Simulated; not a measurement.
# How long does PBE0 take for WS2F2?

WS2F2 has 5 atoms, and is taken here with a charge of −1 and with spin multiplicity 2. A run at the PBE0-D4/def2-TZVPD level (215 basis functions) needed 31 s, on 4 threads of an Arm Neoverse N1, building on an earlier run.

Neighbour distances: W–S 2.14 Å, W–F 1.87 Å. Single points, computed with an electronic-structure code. Settings: def2-TZVPD (215 functions); unrestricted; no search from other starts; core potential; started from an earlier run. Each one ran with 4 threads of an Arm Neoverse N1.

| Method | Energy (hartree) | Wall time |
| --- | --- | --- |
| PBE-D4 | −1063.09836 | 12 s |
| r²SCAN-D4 | −1063.47857 | 42 s |
| PBE0-D4 | −1063.08940 | 31 s |

No ratio to PBE-D4 is drawn for r²SCAN-D4 or PBE0-D4, because of a start from an earlier run. The highest filled level lies above zero in at least one run, where the extra charge is then held only by the finite basis.

The PBE0-D4 run was launched with `dft run in.yaml --threads 4 --pin off --events-out ev --progress --plain --max-ram 3916MiB`.

Times are wall-clock times, each measured once on a host shared with other jobs, which makes it rough. The program was a development build of December 2026, and later builds may differ in speed. Results belong to these settings; their convergence is not shown here.
